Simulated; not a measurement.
# What PBE and r²SCAN cost for CsZnSbO3

The system is a periodic cell of composition CsZnSbO3. A run at the r²SCAN level (6 atoms, 6×6×4 k mesh) took 72 s, on 1 thread of an Arm Neoverse V2. Every run below took under five minutes.

Cell: 6 atoms, edges of 5.233, 5.236 and 7.327 Å, angles of 67.5°, 67.9° and 71.6°, 28.06 Å³ per atom. Single points, computed with an electronic-structure code. Settings: a 6×6×4 k mesh; no spin polarisation. Each one ran with 1 thread of an Arm Neoverse V2.
- PBE (plane waves to 420 eV with PAW; started from an earlier run; also analysis of states): 40 s; gap 3.21 eV
- r²SCAN (plane waves to 500 eV with PAW; also forces and stress): 72 s; gap 3.57 eV, pressure −2.1 GPa, largest force 0.637 eV/Å

No ratio is drawn from the two times, since the runs differ in settings. The forces show that the atoms are well away from equilibrium.

The r²SCAN run was launched with `dft run input.yaml --threads 1 --pin off --max-ram 2560MiB --backend cpu --events-out ev --progress --plain --runs-dir out`.

Times are wall-clock times, each measured once on a shared host, where other jobs can slow it. The times of the program are those of a development build of December 2026. Gaps are read on the k mesh, which can miss the band edges. The results hold for the settings shown, and need not be converged.
